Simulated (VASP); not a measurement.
# Timings for Zr4Si3: PBE and r²SCAN

The system is a crystal of composition Zr4Si3. A run at the r²SCAN level (7 atoms, 8×8×8 k mesh) needed 28 min in VASP, with 1 MPI rank on a virtual AMD Turin.

Cell: 7 atoms, space group I-43m, edges of 5.594 Å, angles of 109.5°, 19.25 Å³ per atom. Single points with forces and stress, computed with VASP 6.6.1. Settings: an 8×8×8 k mesh; no spin polarisation.
- PBE (plane waves to 520 eV with PAW (Si, Zr_sv); also fields on a grid): 2.3 min with 1 MPI rank on an Intel Xeon 6975P-C (Granite Rapids); no gap, pressure 0.0 GPa, largest force 0.003 eV/Å
- r²SCAN (plane waves to 550 eV with PAW (Si, Zr_sv)): 28 min with 1 MPI rank on a virtual AMD Turin; no gap, pressure −0.4 GPa, largest force 0.057 eV/Å

No ratio is drawn from the two times, since the runs differ in hardware and settings. The time of r²SCAN includes a first step with PBE, which took 6.3 min. A busy host probably lengthened the run of r²SCAN.

Each step of the r²SCAN run was launched with `mpirun -np 1 vasp_std > vasp.out`.

Each time is the wall time of a single run on a host shared with other jobs, which makes it rough. Results belong to these settings; their convergence is not shown here.
